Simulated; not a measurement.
# Timings for CHF3Ge: r²SCAN and PBE0

CHF3Ge (SMILES [F][Ge][CH](F)F) has 6 atoms, and is taken here as neutral and with spin multiplicity 3, which need not be its ground state. A run at the PBE0/def2-TZVPD level (220 basis functions) took 11 s, on 1 thread of an Intel Xeon 6975P-C (Granite Rapids). Every run below took under a minute.

Neighbour distances: Ge–F 1.77 Å, Ge–C 2.06 Å, C–F 1.36 to 1.38 Å, C–H 1.11 Å. Single point, computed with an electronic-structure code. Settings: def2-TZVPD (220 functions); unrestricted. PBE0 took 11 s on 1 thread of an Intel Xeon 6975P-C (Granite Rapids). Result: energy −2414.72967 hartree.

Another geometry was used too. Neighbour distances: Ge–F 1.80 Å, Ge–C 2.10 Å, C–F 1.37 to 1.38 Å, C–H 1.10 Å. Single point, run with an electronic-structure code. Settings: def2-SVP (93 functions); unrestricted; no search from other starts. r²SCAN-D4 took 2.5 s on 1 thread of an Intel Xeon 6975P-C (Granite Rapids). Result: energy −2414.48228 hartree.

The PBE0/def2-TZVPD run was launched with `dft run input.yaml --threads 1 --pin off --max-ram 2610MiB --events-out events.jsonl --progress --plain --runs-dir runs`.

Times are wall-clock times, each measured once on a host shared with other jobs, which makes it rough. The program was a development build of December 2026, and later builds may differ in speed. Unless noted, its times include a search for a lower state from other starts. The results hold for the settings shown, and need not be converged.
